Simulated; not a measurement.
# CH2Li at 16 levels of theory: results, times and hardware

CH2Li has 4 atoms, and is taken here as neutral and with spin multiplicity 2. A run at the CCSD(T)/def2-QZVPP level (152 basis functions) finished in 9.5 s, on 4 threads of an Arm Neoverse V1.

Neighbour distances: Li–C 1.91 Å, C–H 1.10 Å. The geometry need not be a minimum. Single points, computed with an electronic-structure code.

| Method | Basis | Energy (hartree) | Correlation energy (hartree) | Dipole (D) | Wall time | Hardware | Notes |
| --- | --- | --- | --- | --- | --- | --- | --- |
| LDA | 6-31G (22 functions) | −46.18213 | – | – | 0.69 s | 1 thread, Arm Neoverse V1 | unrestricted |
| PBE | 6-31G (22 functions) | −46.63437 | – | – | 1.3 s | 1 thread, Arm Neoverse V1 | unrestricted |
| B97M-V | 6-31G (22 functions) | −46.74418 | – | – | 3.2 s | 1 thread, Arm Neoverse V1 | unrestricted |
| r²SCAN | 6-31G (22 functions) | −46.68722 | – | 4.78 | 1.6 s | 1 thread, Arm Neoverse V1 | unrestricted; also forces |
| HF | 6-31G (22 functions) | −46.38265 | – | – | 0.12 s | 1 thread, Arm Neoverse V1 | unrestricted |
| B3LYP | 6-31G (22 functions) | −46.73024 | – | – | 0.75 s | 1 thread, Arm Neoverse V1 | unrestricted |
| PBE0 | 6-31G (22 functions) | −46.64617 | – | 4.75 | 0.69 s | 1 thread, Arm Neoverse V1 | unrestricted; also forces |
| ωB97M-V | 6-31G (22 functions) | −46.68305 | – | 4.66 | 3.7 s | 1 thread, Arm Neoverse V1 | unrestricted; also forces |
| B2PLYP | 6-31G (22 functions) | −46.63551 | – | – | 1.0 s | 1 thread, Arm Neoverse V1 | 2 frozen orbitals; unrestricted |
| MP2 | 6-31G (22 functions) | −46.46192 | −0.07927 | – | 0.18 s | 1 thread, Arm Neoverse V2 | 2 frozen orbitals; unrestricted; also forces |
| RPA@PBE | 6-31G (22 functions) | −46.53066 | −0.15425 | – | 1.8 s | 1 thread, Arm Neoverse V1 | 2 frozen orbitals; unrestricted |
| MRCISD+Q(3,3) | 6-31G (22 functions) | −46.48008 | – | – | 0.54 s | 1 thread, Arm Neoverse V1 | frozen core; restricted open-shell |
| CCSD(T) | 6-31G (22 functions) | −46.48014 | −0.09749 | – | 0.69 s | 1 thread, Arm Neoverse V1 | 2 frozen orbitals; unrestricted; also forces |
| CCSD(T) | def2-QZVPP (152 functions) | −46.61806 | −0.19864 | – | 9.5 s | 4 threads, Arm Neoverse V1 | 2 frozen orbitals; unrestricted |
| CCSDT(Q) | 6-31G (22 functions) | −46.48064 | −0.09799 | – | 2.7 s | 1 thread, Arm Neoverse V1 | 2 frozen orbitals; unrestricted |
| CCSDTQ | 6-31G (22 functions) | −46.48063 | −0.09798 | – | 19 s | 1 thread, Arm Neoverse V1 | 2 frozen orbitals; unrestricted |
| full CI | 6-31G (22 functions) | −46.48063 | – | – | 11 s | 1 thread, Arm Neoverse V1 | 2 frozen orbitals; restricted open-shell |

No ratio to PBE/6-31G is drawn for the higher levels, because of different hardware or settings or searches for a lower state. CCSDTQ/6-31G lies 0.49 millihartree below CCSD(T)/6-31G.

The CCSD(T)/def2-QZVPP run was launched with `dft run in.yaml --threads 4 --pin off --events-out ev --progress --plain --max-ram 9574MiB`.

Times are wall-clock times, each measured once on a host shared with other jobs, which makes it rough. The program was a development build of December 2026, and later builds may differ in speed. Unless noted, its times include a search for a lower state from other starts. Results belong to these settings; their convergence is not shown here.
